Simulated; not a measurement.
The cost of calculations on P3

P3 has 3 atoms, and is taken here with a charge of −1 and with spin multiplicity 5, which need not be its ground state. A run at the CCSD(T)/def2-TZVPPD level (144 basis functions) finished in 5.0 s, on 4 threads of an Arm Neoverse V2, building on an earlier run.

Neighbour distances: P–P 2.14 Å. Single points, run with an electronic-structure code. Settings: unrestricted; no search from other starts. Each run used 4 threads of an Arm Neoverse V2.

Method      Basis                        Energy (hartree)  Correlation energy (hartree)  Wall time  Notes
PBE-D4      def2-TZVPD (129 functions)   −1023.59527       –                             1.1 s      started from an earlier run
r²SCAN-D4   def2-TZVPD (129 functions)   −1023.98267       –                             2.9 s      started from an earlier run
HF          STO-3G (27 functions)        −1010.48145       –                             0.10 s
HSE06-D4    def2-TZVPD (129 functions)   −1023.65309       –                             1.6 s      started from an earlier run
r²SCAN0-D4  def2-TZVPD (129 functions)   −1023.96760       –                             3.2 s      started from an earlier run
ωB97M-V     def2-TZVPD (129 functions)   −1023.98321       –                             4.0 s      started from an earlier run
B2PLYP      def2-TZVPD (129 functions)   −1023.67933       –                             2.0 s      15 frozen orbitals; started from an earlier run
MP2         def2-TZVPD (129 functions)   −1022.59619       −0.36424                      0.90 s     15 frozen orbitals; started from an earlier run
RPA@PBE     def2-TZVPD (129 functions)   −1022.85929       −0.67819                      1.4 s      15 frozen orbitals; started from an earlier run
CCSD(T)     def2-TZVPPD (144 functions)  −1022.67227       −0.44013                      5.0 s      15 frozen orbitals; started from an earlier run

No ratio to PBE-D4/def2-TZVPD is drawn for the higher levels, because of different settings or a start from an earlier run. The highest filled level lies above zero in at least one run, where the extra charge is then held only by the finite basis.

The CCSD(T)/def2-TZVPPD run was launched with:
    dft run in.yaml --threads 4 --pin off --events-out ev --progress --plain --max-ram 3916MiB

Times are wall-clock times, each measured once on a host shared with other jobs, which makes it rough. The program was a development build of December 2026, and later builds may differ in speed. The results hold for the settings shown, and need not be converged.
